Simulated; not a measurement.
# GeSiH4O at 6 levels of theory: results, times and hardware

GeSiH4O has 7 atoms, and is taken here as neutral and with spin multiplicity 1. A run at the CCSD(T)/def2-TZVPP level (177 basis functions) took 63 s, on 2 threads of an Arm Neoverse V1. Every run below took under five minutes.

Neighbour distances include: Ge–Si 2.37 Å, Ge–O 2.31 Å, Si–O 1.73 Å, Ge–H 1.60 Å. Single points, run with an electronic-structure code. Settings: def2-TZVPP (177 functions). Each one ran with 2 threads of an Arm Neoverse V1.
- PBE-D4: 2.3 s; energy −2443.62098 hartree
- r²SCAN-D4: 4.8 s; energy −2444.08800 hartree
- B3LYP-D4: 3.7 s; energy −2444.24413 hartree
- PBE0-D4: 5.0 s; energy −2443.69863 hartree, HOMO–LUMO gap 4.59 eV
- ωB97M-V: 11 s; energy −2443.99601 hartree
- CCSD(T) (15 frozen orbitals): 63 s; energy −2442.18298 hartree, correlation energy −0.65830 hartree

With matching settings and hardware, r²SCAN-D4 took about 2.1 times as long as PBE-D4, ωB97M-V about 4.5 times and CCSD(T) about 27 times.

The CCSD(T) run was launched with `dft run in.yaml --threads 2 --pin off --events-out ev --progress --plain --max-ram 4352MiB`.

Times are wall-clock times, each measured once on a shared host, where other jobs can slow it. The program was a development build of December 2026, and later builds may differ in speed. Unless noted, its times include a search for a lower state from other starts. The results hold for the settings shown, and need not be converged.
